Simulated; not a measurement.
# How long does r²SCAN take for MoRu2?

The system is a crystal of composition MoRu2. A run at the r²SCAN level (6 atoms, 12×12×4 k mesh) needed 18 s, on 1 thread of an Intel Xeon Platinum 8488C (Sapphire Rapids). Every run below took under a minute.

Cell: 6 atoms, space group P6_3/mmc, edges of 2.757, 2.757 and 13.164 Å, angles of 90°, 90° and 120°, 14.44 Å³ per atom. Single points with forces and stress, computed with an electronic-structure code. Settings: a 12×12×4 k mesh; no spin polarisation. Hardware for each run: 1 thread of an Intel Xeon Platinum 8488C (Sapphire Rapids).

| Method | Basis | Gap (eV) | Pressure (GPa) | Largest force (eV/Å) | Wall time | Notes |
| --- | --- | --- | --- | --- | --- | --- |
| PBE | PAW, 420 eV | none | 0.0 | 0.002 | 54 s | also bands on a path, DOS, Bader charges, populations and fields on a grid |
| r²SCAN | PAW, 500 eV | none | −5.2 | 0.019 | 18 s |  |

No ratio is drawn from the two times, since the runs differ in settings.

The r²SCAN run was launched with `dft run input.yaml --threads 1 --pin off --max-ram 2560MiB --backend cpu --events-out ev --progress --plain --runs-dir out`.

Times are wall-clock times, each measured once on a shared host, where other jobs can slow it. The program was a development build of December 2026, and later builds may differ in speed. The results hold for the settings shown, and need not be converged.
